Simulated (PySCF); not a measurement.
# What WP04 and PBE0 cost for C6H12OP2

C6H12OP2 (SMILES C=CCP=PCCCO) has 21 atoms, and is taken here as neutral and with spin multiplicity 1. An NMR calculation at the PBE0/pcSseg-1 level (227 basis functions) finished in 45 s in PySCF, on 1 thread of an Intel Xeon 6975P-C (Granite Rapids). Every run below took under a minute.

Neighbour distances include: P–P 2.03 Å, C–P 1.87 to 1.88 Å, C–O 1.40 Å, C–C 1.33 to 1.52 Å. NMR calculations, run with PySCF 2.14.0 (with in-house routines). Settings: pcSseg-1 (227 functions); density fitting. Hardware for each run: 1 thread of an Intel Xeon 6975P-C (Granite Rapids).

| Method | Mean C shielding (ppm) | Mean H shielding (ppm) | HOMO–LUMO gap (eV) | Wall time | Notes |
| --- | --- | --- | --- | --- | --- |
| PBE0 | 107.3 | 27.70 | 4.57 | 45 s | continuum solvent, tetrahydrofuran |
| WP04 | 95.7 | 28.33 | 3.68 | 49 s |  |

No cost ratio is given, since the runs differ in settings.

Times are wall-clock times, each measured once on a shared host, where other jobs can slow it. Results belong to these settings; their convergence is not shown here.
